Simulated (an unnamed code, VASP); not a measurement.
# SrBeI4: PBEsol and r²SCAN

The system is a crystal of composition SrBeI4. A relaxation of cell and atoms at the r²SCAN+rVV10 level (6 atoms, 4×6×4 k mesh) needed 4.4 min in the unnamed code, on 2 threads of an Arm Neoverse V2.

Starting cell: 6 atoms, space group P2/m, edges of 6.866, 4.126 and 7.755 Å, angles of 90°, 91.3° and 90°, 36.61 Å³ per atom. Relaxation of cell and atoms, computed with the unnamed code. Settings: plane waves to 500 eV with PAW; a 4×6×4 k mesh; no spin polarisation. r²SCAN+rVV10 took 4.4 min on 2 threads of an Arm Neoverse V2. Result: relaxed volume 36.43 Å³/atom, gap 2.74 eV.

The cell is the same as at the start above. Single point with forces and stress, run with VASP 6.6.1. Settings: plane waves to 520 eV with PAW (Be, I, Sr_sv); a 4×6×4 k mesh; no spin polarisation; PBEsol. Result: gap 2.30 eV, pressure 0.1 GPa, largest force 0.021 eV/Å.

A busy host probably lengthened the run of PBEsol.

The r²SCAN+rVV10 run was launched with `dft run input.yaml --threads 2 --pin off --max-ram 2211MiB --backend cpu --events-out ev --progress --plain --runs-dir out`.

Times are wall-clock times, each measured once on a host shared with other jobs, which makes it rough. The unnamed code was a development build of December 2026, and later builds may differ in speed. Gaps are read on the k mesh, which can miss the band edges. The results hold for the settings shown, and need not be converged.
